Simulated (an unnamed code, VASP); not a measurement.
The cost of calculations on MgCu2SiTe4

The system is a crystal of composition MgCu2SiTe4. A run at the r²SCAN level (8 atoms, 6×6×6 k mesh) needed 2.4 min in the unnamed code, on 2 threads of an Arm Neoverse N1.

Cell: 8 atoms, space group I-4, edges of 7.427 Å, angles of 131.9°, 131.9° and 70.5°, 27.84 Å³ per atom. Single points with forces, stress and bands on a path, computed with the unnamed code. Settings: a 6×6×6 k mesh; no spin polarisation. Hardware for each run: 2 threads of an Arm Neoverse N1.

Method  Basis        Gap (eV)  Pressure (GPa)  Largest force (eV/Å)  Wall time
PBE     PAW, 420 eV  0.61      1.2             0.075                 69 s
r²SCAN  PAW, 500 eV  0.83      0.0             0.008                 2.4 min

No ratio is drawn from the two times, since the runs differ in settings.

Starting cell: 8 atoms, space group I-4, edges of 7.377 Å, angles of 132°, 132° and 70.3°, 27.20 Å³ per atom. Relaxation of cell and atoms, computed with VASP 6.6.1. Settings: plane waves to 660 eV with PAW (Cu, Mg, Si, Te); a 6×6×6 k mesh; no spin polarisation; r²SCAN+rVV10. Result: relaxed volume 27.49 Å³/atom, gap 0.83 eV.

The r²SCAN run was launched with:
    dft run input.yaml --threads 2 --pin off --max-ram 3686MiB --backend cpu --events-out ev --progress --plain --runs-dir out

Times are wall-clock times, each measured once on a shared host, where other jobs can slow it. The times of the unnamed code are those of a development build of December 2026. Gaps are read on the k mesh, which can miss the band edges. The results hold for the settings shown, and need not be converged.
